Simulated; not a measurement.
# Timings for GdGa: PBE and r²SCAN

The system is a crystal of composition GdGa. A relaxation of cell and atoms at the r²SCAN level (4 atoms, 12×12×12 k mesh) finished in 6.6 min, on 4 threads of an Arm Neoverse V1. Every run below took under ten minutes.

Starting cell: 4 atoms, space group Cmcm, edges of 5.933, 5.933 and 4.143 Å, angles of 90°, 90° and 138°, 24.40 Å³ per atom. Relaxations of cell and atoms, computed with an electronic-structure code. Further output: populations. Settings: a 12×12×12 k mesh; spin-polarised. Each run used 4 threads of an Arm Neoverse V1.

| Method | Basis | Relaxed volume (Å³/atom) | Gap (eV) | Net moment (μB) | Wall time |
| --- | --- | --- | --- | --- | --- |
| PBE | PAW, 420 eV | 24.89 | none | 14.95 | 3.8 min |
| r²SCAN | PAW, 500 eV | 24.39 | none | 15.34 | 6.6 min |

No cost ratio is given, since the runs differ in settings.

The r²SCAN run was launched with `dft run input.yaml --threads 4 --pin off --max-ram 8192MiB --backend cpu --events-out ev --progress --plain --runs-dir out`.

Times are wall-clock times, each measured once on a shared host, where other jobs can slow it. The times of the program are those of a development build of December 2026. With spin, its times can include a search for a lower state. Some runs may not have reached the lowest state. The results hold for the settings shown, and need not be converged.
